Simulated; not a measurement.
# Timings for C2H5BBr: PBE, CCSD(T) and more

C2H5BBr has 9 atoms, and is taken here with a charge of +1 and with spin multiplicity 1. A run at the CCSD(T)/cc-pVDZ level (94 basis functions) took 65 s, on 1 thread of an Arm Neoverse N1. Every run below took under five minutes.

Neighbour distances: B–Br 1.89 Å, C–C 1.52 Å, B–C 1.55 Å, C–H 1.09 to 1.10 Å. Single points, computed with an electronic-structure code. Settings: cc-pVDZ (94 functions). Hardware for each run: 1 thread of an Arm Neoverse N1.

| Method | Energy (hartree) | Correlation energy (hartree) | HOMO–LUMO gap (eV) | Wall time | Notes |
| --- | --- | --- | --- | --- | --- |
| PBE | −2677.34025 | – | 2.75 | 14 s |  |
| SVWN5 | −2673.28770 | – | 2.61 | 9.6 s |  |
| r²SCAN | −2677.79726 | – | 3.23 | 27 s |  |
| HF | −2675.42240 | – | 11.60 | 7.2 s |  |
| B3LYP | −2677.91154 | – | 4.55 | 17 s |  |
| BHLYP | −2677.80406 | – | 7.26 | 20 s |  |
| PBE0 | −2677.44791 | – | 5.02 | 17 s |  |
| MP2 | −2675.90113 | −0.47873 | – | 8.7 s | 12 frozen orbitals |
| CCSD(T) | −2675.96481 | −0.54242 | – | 65 s | 12 frozen orbitals |

On like hardware and at like settings, r²SCAN took about 2.0 times as long as PBE, PBE0 about 1.2 times and MP2 about 0.63 times. A ratio under one can come from fewer iterations or a quieter host. No ratio to PBE is drawn for CCSD(T), since the runs differ in settings. MP2 gives 88 % of the correlation energy of CCSD(T).

The CCSD(T) run was launched with `dft run job.yaml --threads 1 --pin off --max-ram 2610MiB --events-out events.jsonl --progress --plain --runs-dir runs`.

Times are wall-clock times, each measured once on a host shared with other jobs, which makes it rough. The program was a development build of December 2026, and later builds may differ in speed. Unless noted, its times include a search for a lower state from other starts. The results hold for the settings shown, and need not be converged.
